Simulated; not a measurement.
# How long does B2PLYP take for NiF3?

NiF3 (SMILES [F][Ni]([F])[F]) has 4 atoms, and is taken here as neutral and with spin multiplicity 4, which need not be its ground state. A geometry optimisation at the B2PLYP/x2c-TZVPPall level (157 basis functions) needed 1.7 min, on 4 threads of an Arm Neoverse V1. Every run below took under five minutes.

Neighbour distances at the start: Ni–F 1.71 to 1.75 Å. Geometry optimisations, run with an electronic-structure code. Settings: x2c-TZVPPall (157 functions); unrestricted.
- PBE: 24 s on 4 threads of an Intel Xeon 6975P-C (Granite Rapids); energy −1820.07947 hartree, dipole 0.68 D
- r²SCAN: 2.9 min on 4 threads of an Intel Xeon 6975P-C (Granite Rapids); energy −1820.43900 hartree, dipole 0.57 D
- HF: 60 s on 4 threads of an Intel Xeon 6975P-C (Granite Rapids); energy −1817.82819 hartree, dipole 0.41 D
- B3LYP: 3.8 min on 4 threads of an Arm Neoverse V2; energy −1820.60410 hartree, dipole 0.59 D
- PBE0: 3.3 min on 4 threads of an Arm Neoverse V2; energy −1820.02797 hartree, dipole 0.43 D
- B2PLYP (8 frozen orbitals): 1.7 min on 4 threads of an Arm Neoverse V1; energy −1820.19763 hartree

No ratio to PBE is drawn for the higher levels, because of different hardware or possibly different numbers of steps.

The B2PLYP run was launched with `dft run input.yaml --threads 4 --pin off --max-ram 8192MiB --backend cpu --events-out ev --progress --plain --runs-dir out`.

Times are wall-clock times, each measured once on a host shared with other jobs, which makes it rough. The program was a development build of December 2026, and later builds may differ in speed. Unless noted, its times include a search for a lower state from other starts. Results belong to these settings; their convergence is not shown here.
